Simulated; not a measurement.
What PBE and CCSD(T) cost for AlSiH3O

AlSiH3O has 6 atoms, and is taken here as neutral and with spin multiplicity 1. A run at the CCSD(T)/def2-TZVPP level (157 basis functions) finished in 11 s, on 2 threads of an Arm Neoverse V1. Every run below took under a minute.

Neighbour distances: Si–O 1.66 Å, Al–O 1.72 Å, Si–H 1.49 Å. Single points, run with an electronic-structure code. Settings: def2-SVP (65 functions). Each run used 1 thread of an Arm Neoverse V2.

Method  Energy (hartree)  Correlation energy (hartree)  Wall time  Notes
PBE     −608.41708        –                             1.0 s
HF      −607.31898        –                             0.36 s
B3LYP   −608.84017        –                             1.4 s
MP2     −607.64758        −0.32860                      0.44 s     11 frozen orbitals

No ratio to PBE is drawn for B3LYP or MP2, since the runs differ in settings.

Another geometry was used too. Neighbour distances: Si–O 1.64 Å, Al–O 1.71 Å, Si–H 1.48 Å. Single point, run with an electronic-structure code. Settings: def2-TZVPP (157 functions). CCSD(T) (11 frozen orbitals) took 11 s on 2 threads of an Arm Neoverse V1. Result: energy −608.07131 hartree, correlation energy −0.46227 hartree.

The CCSD(T)/def2-TZVPP run was launched with:
    dft run input.yaml --threads 2 --pin off --max-ram 4350MiB --events-out events.jsonl --progress --plain --runs-dir runs

Each time is the wall time of a single run on a host shared with other jobs, which makes it rough. The program was a development build of December 2026, and later builds may differ in speed. Unless noted, its times include a search for a lower state from other starts. Results belong to these settings; their convergence is not shown here.
